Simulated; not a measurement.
# C5H5NOSe at 2 levels of theory: results, times and hardware

C5H5NOSe (SMILES C=COc1cc[se]n1) has 13 atoms, and is taken here as neutral and with spin multiplicity 1. A run at the r²SCAN-D4/def2-SVP level (155 basis functions) finished in 2.2 s, on 4 threads of an Arm Neoverse V1. Every run below took under ten seconds.

Neighbour distances include: N–Se 1.78 Å, C–Se 1.85 Å, C–O 1.34 to 1.37 Å, C–N 1.31 Å. Single points, run with an electronic-structure code. Each one ran with 4 threads of an Arm Neoverse V1.

| Method | Basis | Energy (hartree) | Wall time | Notes |
| --- | --- | --- | --- | --- |
| r²SCAN-D4 | def2-SVP (155 functions) | −2724.29686 | 2.2 s | no search from other starts |
| HF | STO-3G (58 functions) | −2690.99074 | 0.30 s |  |

No ratio is drawn from the two times, since the runs differ in settings.

The r²SCAN-D4/def2-SVP run was launched with `dft run input.yaml --threads 4 --pin off --max-ram 7830MiB --events-out events.jsonl --progress --plain --runs-dir runs`.

Each time is the wall time of a single run on a shared host, where other jobs can slow it. The times of the program are those of a development build of December 2026. Unless noted, its times include a search for a lower state from other starts. The results hold for the settings shown, and need not be converged.
